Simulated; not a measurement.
# How long does r²SCAN take for CH6BGeLi?

CH6BGeLi has 10 atoms, and is taken here as neutral and with spin multiplicity 1. A run at the r²SCAN-D4/def2-SVP level (99 basis functions) took 3.6 s, on 2 threads of an Arm Neoverse V1. Every run below took under ten seconds.

Neighbour distances include: B–Ge 2.03 Å, Li–Ge 2.74 Å, B–C 1.57 Å, Li–C 2.28 Å. Single points, run with an electronic-structure code. Hardware for each run: 2 threads of an Arm Neoverse V1.

| Method | Basis | Energy (hartree) | Wall time | Notes |
| --- | --- | --- | --- | --- |
| r²SCAN-D4 | def2-SVP (99 functions) | −2150.59494 | 3.6 s | no search from other starts |
| HF | STO-3G (39 functions) | −2124.24086 | 0.20 s |  |

No ratio is drawn from the two times, since the runs differ in settings.

The r²SCAN-D4/def2-SVP run was launched with `dft run input.yaml --threads 2 --pin off --max-ram 4350MiB --events-out events.jsonl --progress --plain --runs-dir runs`.

Times are wall-clock times, each measured once on a shared host, where other jobs can slow it. The program was a development build of December 2026, and later builds may differ in speed. Unless noted, its times include a search for a lower state from other starts. Results belong to these settings; their convergence is not shown here.
